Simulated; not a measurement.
# SrAg at 2 levels of theory: results, times and hardware

The system is a crystal of composition SrAg. A relaxation of cell and atoms at the r²SCAN level (16 atoms, 2×7×5 k mesh) finished in 1.7 min, on 6 threads of an AMD EPYC 9R45 (Zen 5).

Starting cell: 16 atoms, space group Pnma, edges of 16.558, 4.788 and 6.385 Å, angles of 90°, 31.64 Å³ per atom. Relaxations of cell and atoms, run with an electronic-structure code. Settings: no spin polarisation.

| Method | Basis | k mesh | Relaxed volume (Å³/atom) | Gap (eV) | Wall time | Hardware | Notes |
| --- | --- | --- | --- | --- | --- | --- | --- |
| PBE | PAW, 420 eV | 4×8×6 | 32.21 | none | 3.3 min | 4 threads, Intel Xeon 6975P-C (Granite Rapids) | also fields on a grid |
| r²SCAN | PAW (an earlier set), 500 eV | 2×7×5 | 31.64 | none | 1.7 min | 6 threads, AMD EPYC 9R45 (Zen 5) |  |

No ratio is drawn from the two times, since the runs differ in hardware and settings.

The r²SCAN run was launched with `dft run input.yaml --threads 6 --pin off --max-ram 14336MiB --backend cpu --events-out ev --progress --plain --runs-dir out`.

Each time is the wall time of a single run on a shared host, where other jobs can slow it. The program was a development build of December 2026, and later builds may differ in speed. The results hold for the settings shown, and need not be converged.
